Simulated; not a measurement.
# How long does CCSD(T) take for LiSi2H3F?

LiSi2H3F (SMILES [Li][Si+](F)[SiH3]) has 7 atoms, and is taken here with a charge of +1 and with spin multiplicity 1. A run at the CCSD(T)/def2-TZVPP level (176 basis functions) took 27 s, on 2 threads of an Arm Neoverse V1. Every run below took under a minute.

Neighbour distances: Si–Si 2.38 Å, Si–F 1.59 Å, Li–Si 2.62 Å, Si–H 1.48 to 1.49 Å. Single points, run with an electronic-structure code. Settings: def2-TZVPP (176 functions). Each run used 2 threads of an Arm Neoverse V1.

| Method | Energy (hartree) | Correlation energy (hartree) | HOMO–LUMO gap (eV) | Wall time | Notes |
| --- | --- | --- | --- | --- | --- |
| PBE-D4 | −687.59361 | – | – | 1.9 s |  |
| r²SCAN-D4 | −687.90825 | – | – | 4.5 s |  |
| B3LYP-D4 | −688.06964 | – | – | 3.1 s |  |
| PBE0-D4 | −687.65233 | – | 3.88 | 2.5 s |  |
| ωB97M-V | −687.93173 | – | – | 9.5 s |  |
| CCSD(T) | −686.95102 | −0.55985 | – | 27 s | 11 frozen orbitals |

On like hardware and at like settings, r²SCAN-D4 took about 2.4 times as long as PBE-D4, ωB97M-V about 5.0 times and CCSD(T) about 14 times.

The CCSD(T) run was launched with `dft run in.yaml --threads 2 --pin off --events-out ev --progress --plain --max-ram 4352MiB`.

Each time is the wall time of a single run on a shared host, where other jobs can slow it. The times of the program are those of a development build of December 2026. Unless noted, its times include a search for a lower state from other starts. The results hold for the settings shown, and need not be converged.
